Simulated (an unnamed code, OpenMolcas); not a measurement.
# P2: results and run times by method

P2 has 2 atoms, and is taken here as neutral and with spin multiplicity 3, which need not be its ground state. A run at the CCSD(T)/cc-pVTZ level (68 basis functions) needed 12 s in the unnamed code, on 1 thread of an Arm Neoverse V1.

Neighbour distances: P–P 2.06 Å. The geometry need not be a minimum. Single points, computed with the unnamed code.

| Method | Basis | Energy (hartree) | Correlation energy (hartree) | Wall time | Hardware | Notes |
| --- | --- | --- | --- | --- | --- | --- |
| PBE | cc-pVTZ (68 functions) | −682.31763 | – | 8.5 s | 1 thread, Arm Neoverse V1 | unrestricted |
| r²SCAN | cc-pVTZ (68 functions) | −682.57880 | – | 24 s | 1 thread, Arm Neoverse V1 | unrestricted |
| HF | cc-pVTZ (68 functions) | −681.44447 | – | 2.9 s | 1 thread, Arm Neoverse V1 | unrestricted |
| B3LYP | cc-pVTZ (68 functions) | −682.66610 | – | 6.0 s | 1 thread, Arm Neoverse V1 | unrestricted |
| PBE0 | cc-pVTZ (68 functions) | −682.37141 | – | 6.0 s | 1 thread, Arm Neoverse V1 | unrestricted |
| ωB97M-V | cc-pVTZ (68 functions) | −682.58609 | – | 26 s | 1 thread, Arm Neoverse V1 | unrestricted |
| B2PLYP | cc-pVTZ (68 functions) | −682.38601 | – | 9.0 s | 1 thread, Arm Neoverse V1 | 10 frozen orbitals; unrestricted |
| B2PLYP | def2-QZVPP (140 functions) | −682.40310 | – | 6.0 s | 1 × NVIDIA H100 + 2 threads, AMD EPYC 7R13 (Zen 3) | 10 frozen orbitals; unrestricted |
| MP2 | def2-SVP (36 functions) | −681.34954 | −0.15223 | 9.5 s | 1 thread, Intel Xeon at 2.5 GHz | 10 frozen orbitals; unrestricted |
| RPA@PBE | cc-pVTZ (68 functions) | −681.84710 | −0.43166 | 14 s | 1 thread, Arm Neoverse V1 | 10 frozen orbitals; unrestricted |
| MRCISD+Q(4,4) | 6-31G (26 functions) | −681.43265 | – | 1.2 s | 1 thread, Arm Neoverse V1 | frozen core; restricted open-shell |
| CCSD(T) | cc-pVTZ (68 functions) | −681.71630 | −0.29068 | 12 s | 1 thread, Arm Neoverse V1 | 10 frozen orbitals; restricted open-shell |
| full CI | 6-31G (26 functions) | −681.43516 | – | 31 s | 1 thread, Arm Neoverse V1 | 10 frozen orbitals; restricted open-shell |

No ratio to PBE/cc-pVTZ is drawn for the higher levels, because of different hardware or settings or searches for a lower state. ⟨S²⟩ of the unrestricted determinant reaches 2.54, against 2.00 for a pure spin state. A busy host probably lengthened the run of MP2/def2-SVP.

Another geometry was used too. Neighbour distances: P–P 1.61 Å. The geometry need not be a minimum. Single points, run with the unnamed code. Settings: 6-31G (26 functions); unrestricted. Each one ran with 1 thread of an Arm Neoverse V1.

| Method | Energy (hartree) | Correlation energy (hartree) | Wall time | Notes |
| --- | --- | --- | --- | --- |
| PBE | −682.01882 | – | 1.6 s |  |
| CCSDTQ | −681.20599 | −0.11009 | 30 s | 10 frozen orbitals |

No ratio is drawn from the two times, because of searches for a lower state.

Another geometry was used too. Neighbour distances: P–P 1.89 Å. Single points, run with OpenMolcas 26.06. Settings: STO-3G (18 functions). Each one ran with 1 thread of an Arm Neoverse V2.

| Method | Energy (hartree) | Dipole (D) | Notes |
| --- | --- | --- | --- |
| PBE | −674.47195 | 0.00 | unrestricted |
| r²SCAN | −674.77622 | 0.00 | unrestricted |
| HF | −673.70817 | 0.02 | unrestricted |
| B3LYP | −674.81190 | 0.00 | unrestricted |
| CCSD(T) | −673.79556 | – | 10 frozen orbitals; restricted open-shell |

⟨S²⟩ of the unrestricted determinant reaches 2.49, against 2.00 for a pure spin state.

The CCSD(T)/cc-pVTZ run was launched with `dft run in.yaml --threads 1 --pin off --events-out ev --progress --plain --max-ram 2393MiB`.

Times are wall-clock times, each measured once on a host shared with other jobs, which makes it rough. Other jobs may have used the GPU too. The times of the unnamed code are those of a development build of December 2026. Unless noted, its times include a search for a lower state from other starts. The results hold for the settings shown, and need not be converged.
